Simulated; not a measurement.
# What HF and r²SCAN cost for GePNH6O

GePNH6O (SMILES [NH3+][GeH-][O]P) has 10 atoms, and is taken here as neutral and with spin multiplicity 1. A run at the r²SCAN-D4/def2-SVP level (108 basis functions) needed 2.4 s, on 2 threads of an Arm Neoverse V1. Every run below took under ten seconds.

Neighbour distances include: Ge–O 1.87 Å, Ge–N 2.32 Å, P–O 1.62 Å, Ge–H 1.68 Å. Single points, run with an electronic-structure code. Hardware for each run: 2 threads of an Arm Neoverse V1.
- r²SCAN-D4 (def2-SVP, 108 functions; no search from other starts): 2.4 s; energy −2551.37728 hartree
- HF (STO-3G, 43 functions): 0.24 s; energy −2519.67487 hartree

No cost ratio is given, since the runs differ in settings.

The r²SCAN-D4/def2-SVP run was launched with `dft run input.yaml --threads 2 --pin off --max-ram 4350MiB --events-out events.jsonl --progress --plain --runs-dir runs`.

Times are wall-clock times, each measured once on a host shared with other jobs, which makes it rough. The program was a development build of December 2026, and later builds may differ in speed. Unless noted, its times include a search for a lower state from other starts. The results hold for the settings shown, and need not be converged.
